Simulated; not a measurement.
# What LDA and CCSD(T) cost for CH3AlF2Se

CH3AlF2Se has 8 atoms, and is taken here as neutral and with spin multiplicity 1. A run at the CCSD(T)/def2-TZVPP level (225 basis functions) finished in 3.3 min, on 4 threads of an Arm Neoverse V1. Every run below took under five minutes.

Neighbour distances include: Al–Se 2.55 Å, C–Se 2.24 Å, Al–C 2.00 Å, C–F 1.32 Å. Single points, computed with an electronic-structure code. Each one ran with 4 threads of an Arm Neoverse V1.

| Method | Basis | Energy (hartree) | Correlation energy (hartree) | HOMO–LUMO gap (eV) | Dipole (D) | Wall time | Notes |
| --- | --- | --- | --- | --- | --- | --- | --- |
| LDA | def2-TZVPP (225 functions) | −2877.56703 | – | 3.88 | – | 1.4 s |  |
| revPBE-D4 | def2-TZVPP (225 functions) | −2883.35769 | – | 3.99 | – | 2.4 s |  |
| B97M-V | def2-TZVPP (225 functions) | −2883.10360 | – | 4.49 | – | 8.5 s |  |
| r²SCAN-D4 | def2-TZVPP (225 functions) | −2883.52910 | – | 4.41 | 0.83 | 6.0 s | also forces |
| CAM-B3LYP-D4 | def2-TZVPP (225 functions) | −2883.73147 | – | 8.32 | – | 4.4 s |  |
| HSE06-D4 | def2-TZVPP (225 functions) | −2883.02227 | – | 5.27 | – | 4.2 s |  |
| PBE0-D4 | def2-TZVPP (225 functions) | −2883.03540 | – | 6.04 | – | 3.6 s |  |
| B2PLYP | def2-TZVPP (225 functions) | −2883.02651 | – | – | – | 7.0 s | 17 frozen orbitals |
| MP2 | def2-QZVPP (420 functions) | −2881.77915 | −1.38740 | – | – | 24 s | 17 frozen orbitals |
| RPA@PBE | def2-TZVPP (225 functions) | −2881.84193 | −1.59407 | – | – | 6.0 s | 17 frozen orbitals |
| CCSD(T) | def2-TZVPP (225 functions) | −2881.40792 | −1.08099 | – | – | 3.3 min | 17 frozen orbitals |

On like hardware and at like settings, B2PLYP/def2-TZVPP took about 5.2 times as long as LDA/def2-TZVPP, RPA@PBE/def2-TZVPP about 4.5 times and CCSD(T)/def2-TZVPP about 150 times. No ratio to LDA/def2-TZVPP is drawn for r²SCAN-D4/def2-TZVPP or MP2/def2-QZVPP, since the runs differ in settings.

The CCSD(T)/def2-TZVPP run was launched with `dft run in.yaml --threads 4 --pin off --events-out ev --progress --plain --max-ram 10444MiB`.

Each time is the wall time of a single run on a shared host, where other jobs can slow it. The program was a development build of December 2026, and later builds may differ in speed. Unless noted, its times include a search for a lower state from other starts. The results hold for the settings shown, and need not be converged.
